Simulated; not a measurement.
# The cost of calculations on C2H5N

C2H5N (SMILES CC=N) has 8 atoms, and is taken here as neutral and with spin multiplicity 3, which need not be its ground state. A run at the PBE0/aug-cc-pVDZ level (114 basis functions) took 11 s, on 1 thread of an Arm Neoverse V1. Every run below took under a minute.

Neighbour distances: C–N 1.26 Å, C–C 1.49 Å, N–H 1.02 Å, C–H 1.09 to 1.10 Å. Single point, computed with an electronic-structure code. Settings: aug-cc-pVDZ (114 functions); unrestricted. PBE0 took 11 s on 1 thread of an Arm Neoverse V1. Result: energy −133.63672 hartree.

Another geometry was used too. Neighbour distances: C–N 1.25 Å, C–C 1.49 Å, N–H 1.02 Å, C–H 1.09 to 1.10 Å. Single point, run with an electronic-structure code. Settings: def2-SVP (67 functions); unrestricted; no search from other starts. r²SCAN-D4 took 1.6 s on 2 threads of an Intel Xeon Platinum 8375C (Ice Lake). Result: energy −133.60318 hartree.

The PBE0/aug-cc-pVDZ run was launched with `dft run run.yaml --threads 1 --pin off --max-ram 3480MiB --events-out events.jsonl --progress --plain --runs-dir runs`.

Times are wall-clock times, each measured once on a shared host, where other jobs can slow it. The times of the program are those of a development build of December 2026. Unless noted, its times include a search for a lower state from other starts. Results belong to these settings; their convergence is not shown here.
